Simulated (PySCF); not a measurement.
# The cost of calculations on C5H8BN

C5H8BN (SMILES C#CC[BH2-][N+]#CC) has 15 atoms, and is taken here as neutral and with spin multiplicity 1. An NMR calculation at the PBE0/pcSseg-1 level (159 basis functions) finished in 19 s in PySCF, on 1 thread of an Arm Neoverse V2. Every run below took under a minute.

Neighbour distances include: C–N 1.15 Å, C–C 1.20 to 1.44 Å, B–N 1.47 Å, B–C 1.66 Å. NMR calculations, run with PySCF 2.14.0 (with in-house routines). Settings: density fitting. Each one ran with 1 thread of an Arm Neoverse V2.

| Method | Basis | Mean C shielding (ppm) | Mean H shielding (ppm) | HOMO–LUMO gap (eV) | Wall time | Notes |
| --- | --- | --- | --- | --- | --- | --- |
| BLYP | pcSseg-1 (159 functions) | 121.2 | 29.83 | 3.97 | 23 s |  |
| OLYP | aug-cc-pVDZ (233 functions) | 141.2 | 29.81 | 3.96 | 41 s | also field gradients and a triplet excitation |
| PBE0 | pcSseg-1 (159 functions) | 127.7 | 29.76 | 6.15 | 19 s | also field gradients and fields on a grid |

No ratio to BLYP/pcSseg-1 is drawn for PBE0/pcSseg-1, since the runs differ in settings.

Each time is the wall time of a single run on a host shared with other jobs, which makes it rough. The results hold for the settings shown, and need not be converged.
